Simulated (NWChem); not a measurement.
# The cost of calculations on BH2S2Br

BH2S2Br (SMILES SB(S)Br) has 6 atoms, and is taken here as neutral and with spin multiplicity 1. A run at the MP2/def2-SVP level (92 basis functions) took 57 s in NWChem, on 1 thread of an Intel Xeon Platinum 8375C (Ice Lake). Every run below took under a minute.

Neighbour distances: B–Br 1.92 Å, B–S 1.79 Å, S–H 1.34 to 1.35 Å. Single points with forces, run with NWChem 7.3.0. Settings: def2-SVP (92 functions). Hardware for each run: 1 thread of an Intel Xeon Platinum 8375C (Ice Lake).
- HF: 30 s; energy −3392.84129 hartree, HOMO–LUMO gap 13.23 eV, dipole 1.33 D
- PBE0: 25 s; energy −3395.50298 hartree, HOMO–LUMO gap 6.84 eV, dipole 1.27 D
- MP2 (20 frozen orbitals): 57 s; energy −3393.42047 hartree, correlation energy −0.57918 hartree

No ratio to HF is drawn for PBE0 or MP2, since the runs differ in settings.

The MP2 run was launched with `nwchem input.nw > input.out`.

Times are wall-clock times, each measured once on a shared host, where other jobs can slow it. Results belong to these settings; their convergence is not shown here.
